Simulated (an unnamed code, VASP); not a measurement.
# The cost of calculations on SrAuO2

The system is a crystal of composition SrAuO2. A relaxation of cell and atoms at the r²SCAN+rVV10 level (8 atoms, 6×6×6 k mesh) finished in 77 min in VASP, with 1 MPI rank on an Intel Xeon (Emerald Rapids).

Starting cell: 8 atoms, space group I4_1/amd, edges of 5.775 Å, angles of 126.7°, 126.7° and 78.8°, 14.98 Å³ per atom. Relaxation of cell and atoms, run with VASP 6.6.1. Settings: plane waves to 660 eV with PAW (Au, O, Sr_sv); a 6×6×6 k mesh; no spin polarisation. r²SCAN+rVV10 took 77 min with 1 MPI rank on an Intel Xeon (Emerald Rapids). Result: relaxed volume 15.16 Å³/atom, no gap.

The time of r²SCAN+rVV10 includes a first relaxation with PBE, which took 19 min.

Starting cell: 8 atoms, space group I4_1/amd, edges of 6.445 Å, angles of 135.2°, 135.2° and 65.3°, 16.39 Å³ per atom. Relaxation of cell and atoms, computed with the unnamed code. Further output: fields on a grid. Settings: plane waves to 420 eV with PAW; a 6×6×6 k mesh; no spin polarisation; PBEsol. Result: relaxed volume 14.98 Å³/atom, no gap.

Each step of the r²SCAN+rVV10 run was launched with `mpirun -np 1 vasp_std > vasp.out`.

Each time is the wall time of a single run on a host shared with other jobs, which makes it rough. The unnamed code was a development build of December 2026. The results hold for the settings shown, and need not be converged.
